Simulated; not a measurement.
# What PBE and r²SCAN cost for Si71N95Cl

The system is a supercell of composition Si71N95Cl with a charge of −1 per cell. A run at the r²SCAN level (167 atoms, 1×1×1 k mesh) took 53 s, on 8 threads of an Intel Xeon 6975P-C (Granite Rapids). Every run below took under a minute.

Cell: 167 atoms, edges of 13.273, 13.273 and 11.705 Å, angles of 90°, 90° and 120°, 10.69 Å³ per atom. Single points with forces, run with an electronic-structure code. Settings: a 1×1×1 k mesh; spin-polarised; total moment held.
- PBE (plane waves to 420 eV with PAW (an earlier set); started from an earlier run): 2.9 s on one NVIDIA H100 GPU and 4 threads of an AMD EPYC 7R13 (Zen 3); gap 0.17 eV, largest force 0.014 eV/Å, net moment 1.00 μB
- r²SCAN (plane waves to 500 eV with PAW (an earlier set)): 53 s on 8 threads of an Intel Xeon 6975P-C (Granite Rapids); gap 0.29 eV, largest force 0.359 eV/Å, net moment 1.00 μB
- r²SCAN (plane waves to 500 eV with PAW (an earlier set)): 6.0 s on one NVIDIA H100 GPU and 4 threads of an AMD EPYC 7R13 (Zen 3); gap 0.29 eV, largest force 0.359 eV/Å, net moment 1.00 μB

No ratio to PBE is drawn for r²SCAN (CPU) or r²SCAN (GPU), since the runs differ in hardware or settings.

The r²SCAN (CPU) run was launched with `dft run input.yaml --threads 8 --pin off --max-ram 19783MiB --backend cpu --events-out ev --progress --plain --runs-dir out`.

Each time is the wall time of a single run on a shared host, where other jobs can slow it. Other jobs may have used the GPU too. The program was a development build of December 2026, and later builds may differ in speed. With spin, its times can include a search for a lower state. Gaps lie between the cell's highest filled and lowest empty level on the k mesh. Results belong to these settings; their convergence is not shown here.
